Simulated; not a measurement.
The cost of calculations on W24CS47

The system is a supercell of composition W24CS47. A run at the HSE06 level (72 atoms, 1×1×1 shifted k mesh) needed 30 s, on one NVIDIA H100 GPU and 4 threads of an AMD EPYC 7R13 (Zen 3), building on an earlier run. Every run below took under a minute.

Cell: 72 atoms, edges of 10.833, 10.833 and 12.165 Å, angles of 90°, 90° and 120°, 17.17 Å³ per atom. Single points with forces, computed with an electronic-structure code. Settings: no spin polarisation. Hardware for each run: one NVIDIA H100 GPU and 4 threads of an AMD EPYC 7R13 (Zen 3).

Method  Basis                         k mesh         Gap (eV)  Largest force (eV/Å)  Wall time  Notes
PBE     PAW (an earlier set), 420 eV  2×2×2 shifted  0.65      0.204                 8.8 s      started from an earlier run; also populations and analysis of states
r²SCAN  PAW (an earlier set), 500 eV  2×2×2 shifted  0.71      0.306                 5.8 s
HSE06   PAW (an earlier set), 420 eV  1×1×1 shifted  1.29      0.565                 30 s       started from an earlier run; also populations and analysis of states

No ratio to PBE is drawn for r²SCAN or HSE06, since the runs differ in settings.

Times are wall-clock times, each measured once on a host shared with other jobs, which makes it rough. Other jobs may have used the GPU too. The program was a development build of December 2026, and later builds may differ in speed. Gaps lie between the cell's highest filled and lowest empty level on the k mesh. The results hold for the settings shown, and need not be converged.
